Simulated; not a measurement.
# How long does CCSD(T) take for C6H11GeNSi?

C6H11GeNSi (SMILES [SiH3][N]([GeH3])c1ccccc1) has 20 atoms, and is taken here as neutral and with spin multiplicity 1. A run at the CCSD(T)/def2-TZVPP level (461 basis functions) finished in 33 s, on one NVIDIA H100 GPU and 4 threads of an AMD EPYC 7R13 (Zen 3). Every run below took under a minute.

Neighbour distances include: Ge–N 1.86 Å, Si–N 1.74 Å, C–N 1.40 Å, C–C 1.38 to 1.40 Å. Single points, run with an electronic-structure code. Each run used one NVIDIA H100 GPU and 4 threads of an AMD EPYC 7R13 (Zen 3).

| Method | Basis | Energy (hartree) | Correlation energy (hartree) | HOMO–LUMO gap (eV) | Dipole (D) | Wall time | Notes |
| --- | --- | --- | --- | --- | --- | --- | --- |
| BLYP-D4 | def2-TZVPP (461 functions) | −2656.60235 | – | 4.03 | – | 2.4 s |  |
| revPBE-D4 | def2-TZVPP (461 functions) | −2656.39172 | – | 4.06 | – | 2.2 s |  |
| B97M-V | def2-TZVPP (461 functions) | −2656.18725 | – | 4.46 | – | 3.7 s |  |
| r²SCAN-D4 | def2-TZVPP (461 functions) | −2656.43900 | – | 4.37 | 0.72 | 3.2 s | also forces |
| HSE06-D4 | def2-TZVPP (461 functions) | −2655.89793 | – | 5.14 | – | 3.1 s |  |
| PBE0-D4 | def2-TZVPP (461 functions) | −2655.92201 | – | 5.90 | – | 2.3 s |  |
| r²SCAN0-D4 | def2-TZVPP (461 functions) | −2656.38618 | – | 6.11 | – | 2.8 s |  |
| B2PLYP | def2-TZVPP (461 functions) | −2655.89237 | – | – | – | 4.8 s | 21 frozen orbitals |
| MP2 | def2-QZVPP (888 functions) | −2654.45353 | −1.89359 | – | – | 12 s | 21 frozen orbitals |
| RPA@PBE | def2-TZVPP (461 functions) | −2654.89149 | −2.50722 | – | – | 5.0 s | 21 frozen orbitals |
| CCSD(T) | def2-TZVPP (461 functions) | −2654.16953 | −1.67326 | – | – | 33 s | 21 frozen orbitals |

No ratio to BLYP-D4/def2-TZVPP is drawn for the higher levels, because of different settings or a GPU on a shared host.

The CCSD(T)/def2-TZVPP run was launched with `dft run in.yaml --threads 4 --pin off --events-out ev --progress --plain --max-ram 46080MiB --backend cuda --devices 0, --max-vram 37GiB`.

Each time is the wall time of a single run on a host shared with other jobs, which makes it rough. Other jobs may have used the GPU too. The times of the program are those of a development build of December 2026. Unless noted, its times include a search for a lower state from other starts. Results belong to these settings; their convergence is not shown here.
